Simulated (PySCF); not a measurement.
C6H14B: results and run times by method

C6H14B (SMILES CCC[BH2-]C1CC1) has 21 atoms, and is taken here with a charge of −1 and with spin multiplicity 1. A TDDFT calculation at the PBE0/def2-SVPD level (252 basis functions) took 56 s in PySCF, on 1 thread of an Arm Neoverse V2. Every run below took under a minute.

Neighbour distances: C–C 1.50 to 1.53 Å, B–C 1.63 to 1.66 Å, C–H 1.08 to 1.10 Å, B–H 1.22 Å. TDDFT calculations with polarisability, run with PySCF 2.14.0 (with in-house routines). Settings: density fitting. Each run used 1 thread of an Arm Neoverse V2.

Method     Basis                      Lowest singlet excitation (eV)  HOMO–LUMO gap (eV)  Wall time  Notes
CAM-B3LYP  6-31++G** (210 functions)  4.68                            6.45                42 s       3 singlets
PBE0       def2-SVPD (252 functions)  5.28                            6.09                56 s       6 singlets and 2 triplets

No ratio is drawn from the two times, since the runs differ in settings.

Each time is the wall time of a single run on a shared host, where other jobs can slow it. The results hold for the settings shown, and need not be converged.
